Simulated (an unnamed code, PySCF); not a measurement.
# What LDA and CCSD(T) cost for GaGeH5O

GaGeH5O (SMILES [GaH2][O][GeH3]) has 8 atoms, and is taken here as neutral and with spin multiplicity 1. A run at the CCSD(T)/def2-TZVPP level (197 basis functions) took 62 s in the unnamed code, on 4 threads of an Arm Neoverse V2.

Neighbour distances: Ge–O 1.77 Å, Ga–O 1.78 Å, Ge–H 1.54 Å, Ga–H 1.56 Å. Single points, computed with the unnamed code. Each run used 4 threads of an Arm Neoverse V2.

| Method | Basis | Energy (hartree) | Correlation energy (hartree) | HOMO–LUMO gap (eV) | Dipole (D) | Wall time | Notes |
| --- | --- | --- | --- | --- | --- | --- | --- |
| LDA | def2-TZVPP (197 functions) | −4073.37170 | – | 4.61 | – | 0.75 s |  |
| BLYP-D4 | def2-TZVPP (197 functions) | −4080.25862 | – | 4.70 | – | 1.2 s |  |
| B97M-V | def2-TZVPP (197 functions) | −4079.37116 | – | 5.25 | – | 4.8 s |  |
| r²SCAN-D4 | def2-TZVPP (197 functions) | −4080.08667 | – | 5.37 | 0.81 | 2.7 s | also forces |
| HSE06-D4 | def2-TZVPP (197 functions) | −4079.54019 | – | 6.17 | – | 2.2 s |  |
| PBE0-D4 | def2-TZVPP (197 functions) | −4079.54451 | – | 6.94 | – | 1.9 s |  |
| ωB97X-V | def2-TZVPP (197 functions) | −4079.75215 | – | 11.27 | – | 4.9 s |  |
| PBE-QIDH | def2-TZVPP (197 functions) | −4078.87081 | – | – | – | 3.4 s | 19 frozen orbitals |
| MP2 | def2-QZVPP (385 functions) | −4077.80613 | −1.26454 | – | – | 14 s | 19 frozen orbitals |
| RPA@PBE | def2-TZVPP (197 functions) | −4077.55013 | −1.17390 | – | – | 2.9 s | 19 frozen orbitals |
| CCSD(T) | def2-TZVPP (197 functions) | −4077.23129 | −0.77715 | – | – | 62 s | 19 frozen orbitals |

On like hardware and at like settings, PBE-QIDH/def2-TZVPP took about 2.8 times as long as BLYP-D4/def2-TZVPP, RPA@PBE/def2-TZVPP about 2.4 times and CCSD(T)/def2-TZVPP about 51 times. No ratio to BLYP-D4/def2-TZVPP is drawn for r²SCAN-D4/def2-TZVPP or MP2/def2-QZVPP, since the runs differ in settings.

Another geometry was used too. Neighbour distances: Ge–O 1.75 Å, Ga–O 1.73 Å, Ge–H 1.50 Å, Ga–H 1.55 Å. TDDFT calculations with polarisability, run with PySCF 2.14.0 (with in-house routines). Settings: density fitting. Hardware for each run: 1 thread of an Arm Neoverse V2.

| Method | Basis | Lowest singlet excitation (eV) | HOMO–LUMO gap (eV) | Notes |
| --- | --- | --- | --- | --- |
| LDA | ANO-RCC-VDZP (93 functions) | 4.30 | 4.20 | 3 singlets and 5 triplets |
| mPW1PW91 | aug-pcSseg-1 (171 functions) | 5.12 | 6.59 | 3 singlets and 5 triplets |

The CCSD(T)/def2-TZVPP run was launched with `dft run in.yaml --threads 4 --pin off --events-out ev --progress --plain --max-ram 10444MiB`.

Each time is the wall time of a single run on a host shared with other jobs, which makes it rough. The unnamed code was a development build of December 2026, and later builds may differ in speed. Unless noted, its times include a search for a lower state from other starts. Results belong to these settings; their convergence is not shown here.
